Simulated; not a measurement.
# The cost of calculations on C3H9FO2Si2

C3H9FO2Si2 (SMILES CO[Si]1(F)CC[SiH2]O1) has 17 atoms, and is taken here as neutral and with spin multiplicity 1. A run at the CCSD(T)/def2-SVP level (165 basis functions) finished in 72 s, on 4 threads of an Arm Neoverse V1. Every run below took under five minutes.

Neighbour distances include: Si–F 1.64 Å, Si–O 1.65 to 1.70 Å, Si–C 1.88 to 1.91 Å, C–O 1.42 Å. Single points, run with an electronic-structure code. Hardware for each run: 4 threads of an Arm Neoverse V1.

| Method | Basis | Energy (hartree) | Correlation energy (hartree) | Wall time | Notes |
| --- | --- | --- | --- | --- | --- |
| MP2 | def2-TZVPP (396 functions) | −947.74713 | −1.46733 | 15 s | 16 frozen orbitals |
| CCSD(T) | def2-SVP (165 functions) | −946.86661 | −1.25454 | 72 s | 16 frozen orbitals |

No cost ratio is given, since the runs differ in settings.

Another geometry was used too. Neighbour distances include: Si–F 1.62 Å, Si–O 1.60 to 1.65 Å, Si–C 1.89 to 1.91 Å, C–O 1.41 Å. Single point, computed with an electronic-structure code. Settings: def2-SVP (165 functions); no search from other starts. r²SCAN-D4 took 2.9 s on 4 threads of an Arm Neoverse V1. Result: energy −948.50271 hartree.

The CCSD(T)/def2-SVP run was launched with `dft run input.yaml --threads 4 --pin off --max-ram 7830MiB --events-out events.jsonl --progress --plain --runs-dir runs`.

Each time is the wall time of a single run on a shared host, where other jobs can slow it. The times of the program are those of a development build of December 2026. Unless noted, its times include a search for a lower state from other starts. The results hold for the settings shown, and need not be converged.
